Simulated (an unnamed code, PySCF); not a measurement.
# Timings for C4H10Mg: PBE, CCSD(T) and more

C4H10Mg (SMILES C[CH2][Mg][CH2]C) has 15 atoms, and is taken here as neutral and with spin multiplicity 1. A run at the CCSD(T)/def2-TZVPP level (296 basis functions) took 10 s in the unnamed code, on one NVIDIA H100 GPU and 2 threads of an AMD EPYC 7R13 (Zen 3).

Neighbour distances: Mg–C 2.11 Å, C–C 1.53 Å, C–H 1.09 to 1.10 Å. Single points, run with the unnamed code. Each run used one NVIDIA H100 GPU and 2 threads of an AMD EPYC 7R13 (Zen 3).

| Method | Basis | Energy (hartree) | Correlation energy (hartree) | HOMO–LUMO gap (eV) | Dipole (D) | Wall time | Notes |
| --- | --- | --- | --- | --- | --- | --- | --- |
| BLYP-D4 | def2-TZVPP (296 functions) | −358.47608 | – | 3.53 | – | 3.6 s |  |
| revPBE-D4 | def2-TZVPP (296 functions) | −358.48543 | – | 3.61 | – | 4.8 s |  |
| B97M-V | def2-TZVPP (296 functions) | −358.51042 | – | 3.85 | – | 6.0 s |  |
| r²SCAN-D4 | def2-TZVPP (296 functions) | −358.41984 | – | 4.20 | 0.41 | 4.5 s | also forces |
| HSE06-D4 | def2-TZVPP (296 functions) | −358.23367 | – | 4.64 | – | 6.5 s |  |
| PBE0-D4 | def2-TZVPP (296 functions) | −358.25014 | – | 5.37 | – | 4.5 s |  |
| r²SCAN0-D4 | def2-TZVPP (296 functions) | −358.40323 | – | 5.76 | – | 6.0 s |  |
| B2PLYP | def2-TZVPP (296 functions) | −358.32717 | – | – | – | 5.5 s | 5 frozen orbitals |
| MP2 | def2-QZVPP (591 functions) | −357.94618 | −1.00838 | – | – | 6.0 s | 5 frozen orbitals |
| RPA@PBE | def2-TZVPP (296 functions) | −358.42278 | −1.54470 | – | – | 8.0 s | 5 frozen orbitals |
| CCSD(T) | def2-TZVPP (296 functions) | −357.93559 | −1.01398 | – | – | 10 s | 5 frozen orbitals |

No ratio to BLYP-D4/def2-TZVPP is drawn for the higher levels, because of different settings or a GPU on a shared host. A busy host probably lengthened the runs of revPBE-D4/def2-TZVPP, PBE0-D4/def2-TZVPP and RPA@PBE/def2-TZVPP.

Neighbour distances: Mg–C 2.11 Å, C–C 1.53 Å, C–H 1.09 to 1.10 Å. Single points, run with PySCF 2.14.0. Settings: density fitting. Each run used 2 threads of an Intel Xeon Platinum 8375C (Ice Lake).

| Method | Basis | Energy (hartree) | Correlation energy (hartree) | HOMO–LUMO gap (eV) | Dipole (D) | Notes |
| --- | --- | --- | --- | --- | --- | --- |
| PBE-D4 | def2-TZVPP (296 functions) | −358.20141 | – | 3.60 | 0.27 |  |
| r²SCAN-D4 | def2-TZVPP (296 functions) | −358.41994 | – | 4.20 | 0.30 |  |
| B3LYP-D4 | def2-TZVPP (296 functions) | −358.60086 | – | 4.95 | 0.30 |  |
| PBE-QIDH | def2-TZVPP (296 functions) | −358.18788 | – | – | – | 5 frozen orbitals |
| MP2 | def2-TZVPP (296 functions) | −357.84388 | −0.92230 | – | – | 5 frozen orbitals |
| CCSD(T) | def2-SVP (124 functions) | −357.39169 | −0.71300 | – | – | 5 frozen orbitals |

The CCSD(T)/def2-TZVPP run was launched with `dft run in.yaml --threads 2 --pin off --events-out ev --progress --plain --max-ram 22528MiB --backend cuda --devices 0, --max-vram 18GiB`.

Times are wall-clock times, each measured once on a shared host, where other jobs can slow it. Other jobs may have used the GPU too. The unnamed code was a development build of December 2026, and later builds may differ in speed. Unless noted, its times include a search for a lower state from other starts. Results belong to these settings; their convergence is not shown here.
